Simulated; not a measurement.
# CHSeSi: results and run times by method

CHSeSi (SMILES [C]#[Si][SeH]) has 4 atoms, and is taken here as neutral and with spin multiplicity 2. A run at the CCSD(T)/def2-TZVPP level (135 basis functions) took 2.6 min, on 2 threads of an Intel Xeon Platinum 8259CL (Cascade Lake).

Neighbour distances: Si–Se 2.26 Å, Si–C 1.82 Å, Se–H 1.47 Å. Single points, computed with an electronic-structure code. Settings: def2-TZVPP (135 functions); unrestricted. Each one ran with 2 threads of an Intel Xeon Platinum 8259CL (Cascade Lake).
- PBE-D4: 22 s; energy −2729.03247 hartree
- r²SCAN-D4: 60 s; energy −2729.52467 hartree
- B3LYP-D4: 30 s; energy −2729.64523 hartree
- PBE0-D4: 39 s; energy −2729.13049 hartree
- ωB97M-V: 57 s; energy −2729.41045 hartree
- CCSD(T) (15 frozen orbitals): 2.6 min; energy −2727.60704 hartree, correlation energy −0.51468 hartree

No ratio to PBE-D4 is drawn for the higher levels, because of different settings or searches for a lower state. ⟨S²⟩ of the unrestricted determinant reaches 1.70, against 0.75 for a pure spin state. The T1 diagnostic reaches 0.054, so coupled cluster is less dependable here than usual.

The CCSD(T) run was launched with `dft run in.yaml --threads 2 --pin off --events-out ev --progress --plain --max-ram 4352MiB`.

Times are wall-clock times, each measured once on a shared host, where other jobs can slow it. The times of the program are those of a development build of December 2026. Unless noted, its times include a search for a lower state from other starts. The results hold for the settings shown, and need not be converged.
